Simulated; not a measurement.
# C3H10BGa at 3 levels of theory: results, times and hardware

C3H10BGa (SMILES [BH2][Ga]([CH3])[CH2]C) has 15 atoms, and is taken here as neutral and with spin multiplicity 1. A run at the CCSD(T)/def2-SVP level (138 basis functions) took 16 s, on 2 threads of an Intel Xeon 6975P-C (Granite Rapids).

Neighbour distances include: Ga–C 1.98 to 1.99 Å, Ga–B 2.07 Å, C–C 1.52 Å, C–H 1.10 to 1.11 Å. Single points, computed with an electronic-structure code. Hardware for each run: 2 threads of an Intel Xeon 6975P-C (Granite Rapids).
- MP2 (def2-TZVPP, 312 functions; 13 frozen orbitals): 8.4 s; energy −2068.23504 hartree, correlation energy −0.86871 hartree
- CCSD(T) (def2-SVP, 138 functions; 13 frozen orbitals): 16 s; energy −2067.77813 hartree, correlation energy −0.81660 hartree

No ratio is drawn from the two times, since the runs differ in settings.

Another geometry was used too. Neighbour distances include: Ga–C 2.06 to 2.08 Å, Ga–B 2.12 Å, C–C 1.54 Å, C–H 1.09 to 1.10 Å. Single point, computed with an electronic-structure code. Settings: def2-SVP (138 functions); no search from other starts. r²SCAN-D4 took 2.1 s on 2 threads of an Intel Xeon 6975P-C (Granite Rapids). Result: energy −2069.52759 hartree, HOMO–LUMO gap 3.29 eV.

The CCSD(T)/def2-SVP run was launched with `dft run input.yaml --threads 2 --pin off --max-ram 5220MiB --events-out events.jsonl --progress --plain --runs-dir runs`.

Times are wall-clock times, each measured once on a shared host, where other jobs can slow it. The times of the program are those of a development build of December 2026. Unless noted, its times include a search for a lower state from other starts. Results belong to these settings; their convergence is not shown here.
